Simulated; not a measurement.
# What PBE and B2PLYP cost for Li4O2

Li4O2 has 6 atoms, and is taken here with a charge of −1 and with spin multiplicity 4, which need not be its ground state. A run at the B2PLYP/def2-TZVPD level (148 basis functions) took 5.5 s, on 4 threads of an Arm Neoverse V2, building on an earlier run.

Neighbour distances: Li–O 1.75 to 1.78 Å, Li–Li 2.35 to 3.20 Å. Single points, run with an electronic-structure code. Settings: unrestricted; no search from other starts. Hardware for each run: 4 threads of an Arm Neoverse V2.

| Method | Basis | Energy (hartree) | Wall time | Notes |
| --- | --- | --- | --- | --- |
| PBE-D4 | def2-TZVPD (148 functions) | −180.47589 | 2.2 s | started from an earlier run |
| B97M-V | def2-TZVPD (148 functions) | −180.75880 | 9.5 s | started from an earlier run |
| r²SCAN-D4 | def2-TZVPD (148 functions) | −180.62154 | 4.7 s | started from an earlier run |
| HF | STO-3G (30 functions) | −177.22386 | 0.10 s |  |
| BHLYP-D4 | def2-TZVPD (148 functions) | −180.62638 | 5.5 s | started from an earlier run |
| PBE0-D4 | def2-TZVPD (148 functions) | −180.46995 | 2.8 s | started from an earlier run |
| ωB97M-V | def2-TZVPD (148 functions) | −180.61539 | 23 s | started from an earlier run |
| B2PLYP | def2-TZVPD (148 functions) | −180.59287 | 5.5 s | 2 frozen orbitals; started from an earlier run |

No ratio to PBE-D4/def2-TZVPD is drawn for the higher levels, because of a start from an earlier run. The highest filled level lies above zero in at least one run, where the extra charge is then held only by the finite basis. ⟨S²⟩ of the unrestricted determinant reaches 4.19, against 3.75 for a pure spin state.

The B2PLYP/def2-TZVPD run was launched with `dft run in.yaml --threads 4 --pin off --events-out ev --progress --plain --max-ram 3916MiB`.

Times are wall-clock times, each measured once on a host shared with other jobs, which makes it rough. The times of the program are those of a development build of December 2026. Results belong to these settings; their convergence is not shown here.
